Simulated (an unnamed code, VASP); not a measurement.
# Timings for GaB16N18: PBE, HSE06 and more

The system is a supercell of composition GaB16N18 with a charge of −3 per cell. A run at the HSE06 level (35 atoms, 1×1×1 shifted k mesh) needed 7.6 s in the unnamed code, on 8 threads of an Intel Xeon 6975P-C (Granite Rapids).

Cell: 35 atoms, edges of 7.465, 7.465 and 6.495 Å, angles of 90°, 90° and 120°, 8.96 Å³ per atom. Single points with forces, run with the unnamed code. Settings: no spin polarisation. Each one ran with 8 threads of an Intel Xeon 6975P-C (Granite Rapids).
- LDA (plane waves to 420 eV with PAW (an earlier set); 1×1×1 shifted mesh): 0.83 s; gap 2.06 eV, largest force 0.412 eV/Å
- PBE (plane waves to 420 eV with PAW (an earlier set); 2×2×2 shifted mesh): 1.5 s; gap 1.90 eV, largest force 0.333 eV/Å
- r²SCAN (plane waves to 500 eV with PAW (an earlier set); 1×1×1 shifted mesh): 1.5 s; gap 2.53 eV, largest force 0.345 eV/Å
- HSE06 (plane waves to 420 eV with PAW (an earlier set); 1×1×1 shifted mesh): 7.6 s; gap 3.52 eV, largest force 0.421 eV/Å

No ratio to PBE is drawn for r²SCAN or HSE06, since the runs differ in settings. The gap is 1.46 eV wider with HSE06 than with LDA.

Cell: 35 atoms, edges of 7.465, 7.465 and 6.495 Å, angles of 90°, 90° and 120°, 8.96 Å³ per atom. Its atoms' positions may differ from those above. Single points with forces and stress, computed with VASP 6.6.1. Settings: plane waves to 520 eV with PAW (B, Ga_d, N); a 1×1×1 k mesh; no spin polarisation. Each one ran with one NVIDIA H100 GPU and 1 MPI rank on an AMD EPYC 7R13 (Zen 3).
- PBE: largest force 0.037 eV/Å
- PBE0 (PRECFOCK = Fast): largest force 0.527 eV/Å

The HSE06 run was launched with `dft run input.yaml --threads 8 --pin off --max-ram 18841MiB --backend cpu --events-out ev --progress --plain --runs-dir out`.

Times are wall-clock times, each measured once on a shared host, where other jobs can slow it. The unnamed code was a development build of December 2026, and later builds may differ in speed. Gaps lie between the cell's highest filled and lowest empty level on the k mesh. The 1×1×1 mesh is coarse, and a denser one would cost more. The results hold for the settings shown, and need not be converged.
